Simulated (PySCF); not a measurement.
# C3EuN3: results and run times by method

C3EuN3 has 7 atoms, and is taken here as neutral and with spin multiplicity 1. A run at the ωB97X level (117 basis functions) needed 8.9 s in PySCF, on 2 threads of an Arm Neoverse V1, building on an earlier run. Every run below took under ten seconds.

Neighbour distances: Eu–C 2.39 Å, C–N 1.18 Å. Single points with forces, computed with PySCF 2.14.0. Settings: Eu lcecp-1-SVP with ECP52, C def2-SVP, N def2-SVP (117 functions); density fitting; 6 f electrons in the core, outside the multiplicity; started from an earlier run. Each run used 2 threads of an Arm Neoverse V1.

| Method | Energy (hartree) | HOMO–LUMO gap (eV) | Wall time |
| --- | --- | --- | --- |
| revPBE | −313.63151 | 3.66 | 6.7 s |
| TPSS | −313.71376 | 3.97 | 9.1 s |
| r²SCAN | −313.50395 | 4.47 | 9.6 s |
| ωB97X | −313.57117 | 10.59 | 8.9 s |

No ratio to revPBE is drawn for TPSS, r²SCAN or ωB97X, because of a start from an earlier run.

The ωB97X run was launched with `OMP_NUM_THREADS=2 python run.py`.

Times are wall-clock times, each measured once on a shared host, where other jobs can slow it. Results belong to these settings; their convergence is not shown here.
